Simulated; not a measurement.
# W18S35O: results and run times by method

The system is a supercell of composition W18S35O with a charge of −1 per cell. A run at the HSE06 level (54 atoms, 1×1×1 shifted k mesh) took 68 s, on one NVIDIA H100 GPU and 2 threads of an AMD EPYC 7R13 (Zen 3), building on an earlier run. Every run below took under five minutes.

Cell: 54 atoms, edges of 9.381, 9.381 and 12.165 Å, angles of 90°, 90° and 120°, 17.17 Å³ per atom. Single points with forces, computed with an electronic-structure code. Settings: a 1×1×1 shifted k mesh; spin-polarised; total moment held. Hardware for each run: one NVIDIA H100 GPU and 2 threads of an AMD EPYC 7R13 (Zen 3).

| Method | Basis | Gap (eV) | Largest force (eV/Å) | Net moment (μB) | Wall time | Notes |
| --- | --- | --- | --- | --- | --- | --- |
| PBE | PAW (an earlier set), 550 eV | 0.05 | 0.022 | 1.00 | 3.5 s |  |
| r²SCAN | PAW (an earlier set), 500 eV | 0.07 | 0.340 | 1.00 | 13 s |  |
| HSE06 | PAW (an earlier set), 420 eV | 0.31 | 0.645 | 1.00 | 68 s | started from an earlier run; also populations, field gradients and analysis of states |

No ratio to PBE is drawn for r²SCAN or HSE06, since the runs differ in settings. At one k point in this cell, the results of HSE06 may be off.

Each time is the wall time of a single run on a shared host, where other jobs can slow it. Other jobs may have used the GPU too. The times of the program are those of a development build of December 2026. With spin, its times can include a search for a lower state. Gaps lie between the cell's highest filled and lowest empty level on the k mesh. The 1×1×1 mesh is coarse, and a denser one would cost more. The results hold for the settings shown, and need not be converged.
